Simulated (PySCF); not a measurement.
# C2H4FLiS at 2 levels of theory: results, times and hardware

C2H4FLiS has 9 atoms, and is taken here as neutral and with spin multiplicity 1. An NMR calculation at the PBE0/pcSseg-2 level (228 basis functions) needed 24 s in PySCF, on 1 thread of an Intel Xeon 6975P-C (Granite Rapids). Every run below took under a minute.

Neighbour distances include: C–S 1.84 Å, Li–S 2.44 Å, Li–F 1.62 Å, C–C 1.47 Å. TDDFT calculation with polarisability, run with PySCF 2.14.0 (with in-house routines). Settings: def2-SVPD (134 functions); density fitting. CAM-B3LYP (6 singlets and 2 triplets) took 12 s on 1 thread of an Intel Xeon 6975P-C (Granite Rapids). Result: lowest singlet excitation 5.42 eV, HOMO–LUMO gap 8.93 eV.

The geometry is the same as above. NMR calculation with field gradients, computed with PySCF 2.14.0 (with in-house routines). Settings: pcSseg-2 (228 functions); density fitting. PBE0 took 24 s on 1 thread of an Intel Xeon 6975P-C (Granite Rapids). Result: mean C shielding 155.5 ppm, mean H shielding 28.18 ppm, HOMO–LUMO gap 7.12 eV.

Each time is the wall time of a single run on a host shared with other jobs, which makes it rough. The results hold for the settings shown, and need not be converged.
